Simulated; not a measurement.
# C4H5NOS: results and run times by method

C4H5NOS (SMILES OCc1cncs1) has 12 atoms, and is taken here as neutral and with spin multiplicity 1. A run at the CCSD(T)/def2-SVP level (127 basis functions) needed 25 s, on 2 threads of an Intel Xeon at 2.7 GHz.

Neighbour distances include: C–S 1.74 to 1.75 Å, C–O 1.41 Å, C–N 1.30 to 1.37 Å, C–C 1.37 to 1.50 Å. Single points, computed with an electronic-structure code. Each one ran with 2 threads of an Intel Xeon at 2.7 GHz.

| Method | Basis | Energy (hartree) | Correlation energy (hartree) | Wall time | Notes |
| --- | --- | --- | --- | --- | --- |
| MP2 | def2-TZVPP (298 functions) | −682.57458 | −1.25549 | 14 s | 11 frozen orbitals |
| CCSD(T) | def2-SVP (127 functions) | −681.94010 | −1.09019 | 25 s | 11 frozen orbitals |

No cost ratio is given, since the runs differ in settings.

Another geometry was used too. Neighbour distances include: C–S 1.74 Å, C–O 1.41 Å, C–N 1.28 to 1.35 Å, C–C 1.36 to 1.50 Å. Single point, run with an electronic-structure code. Settings: def2-SVP (127 functions); no search from other starts. r²SCAN-D4 took 2.6 s on 2 threads of an Intel Xeon at 2.7 GHz. Result: energy −683.05900 hartree.

The CCSD(T)/def2-SVP run was launched with `dft run input.yaml --threads 2 --pin off --max-ram 4350MiB --events-out events.jsonl --progress --plain --runs-dir runs`.

Each time is the wall time of a single run on a host shared with other jobs, which makes it rough. The program was a development build of December 2026, and later builds may differ in speed. Unless noted, its times include a search for a lower state from other starts. Results belong to these settings; their convergence is not shown here.
